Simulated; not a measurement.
How long does r²SCAN take for Cu2Ge?

The system is a crystal of composition Cu2Ge. A run at the r²SCAN level (6 atoms, 8×8×8 k mesh) took 92 s, on 1 thread of an Intel Xeon at 2.7 GHz.

Cell: 6 atoms, space group Fddd, edges of 6.039, 5.044 and 4.613 Å, angles of 77.3°, 54.6° and 48.2°, 13.67 Å³ per atom. Single points with forces and stress, computed with an electronic-structure code. Settings: an 8×8×8 k mesh; no spin polarisation. Each one ran with 1 thread of an Intel Xeon at 2.7 GHz.

Method  Basis        Gap (eV)  Pressure (GPa)  Largest force (eV/Å)  Wall time  Notes
PBE     PAW, 420 eV  none      0.0             0.001                 4.2 min    also bands on a path, DOS, Bader charges, populations and fields on a grid
r²SCAN  PAW, 500 eV  none      −4.6            0.013                 92 s

No ratio is drawn from the two times, since the runs differ in settings.

The r²SCAN run was launched with:
    dft run input.yaml --threads 1 --pin off --max-ram 2560MiB --backend cpu --events-out ev --progress --plain --runs-dir out

Each time is the wall time of a single run on a host shared with other jobs, which makes it rough. The program was a development build of December 2026, and later builds may differ in speed. Results belong to these settings; their convergence is not shown here.
